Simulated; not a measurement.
# How long does PBE0 take for C4H8O2?

C4H8O2 (SMILES O.O=C1CCC1) has 14 atoms, and is taken here as neutral and with spin multiplicity 1. A geometry optimisation at the PBE0-D4/def2-TZVPP level (298 basis functions) needed 3.7 min, on 4 threads of an Arm Neoverse V1.

Neighbour distances at the start: C–O 1.22 Å, C–C 1.53 to 1.56 Å, O–H 0.97 to 0.99 Å, C–H 1.11 Å. No bond of normal length joins H2O and C4H6O, which come within 1.91 Å. Geometry optimisations, run with an electronic-structure code. Hardware for each run: 4 threads of an Arm Neoverse V1.
- PBE-D4 (def2-SVP, 124 functions): 33 s; energy −307.07061 hartree, dipole 3.09 D
- HF (6-31G*, 106 functions): 24 s; energy −305.81845 hartree, dipole 2.94 D
- PBE0-D4 (def2-TZVPP, 298 functions): 3.7 min; energy −307.44850 hartree, dipole 2.37 D

No ratio to PBE-D4/def2-SVP is drawn for PBE0-D4/def2-TZVPP, since the runs differ in settings.

The PBE0-D4/def2-TZVPP run was launched with `dft run input.yaml --threads 4 --pin off --max-ram 10240MiB --backend cpu --events-out ev --progress --plain --runs-dir out`.

Each time is the wall time of a single run on a shared host, where other jobs can slow it. The times of the program are those of a development build of December 2026. Unless noted, its times include a search for a lower state from other starts. The results hold for the settings shown, and need not be converged.
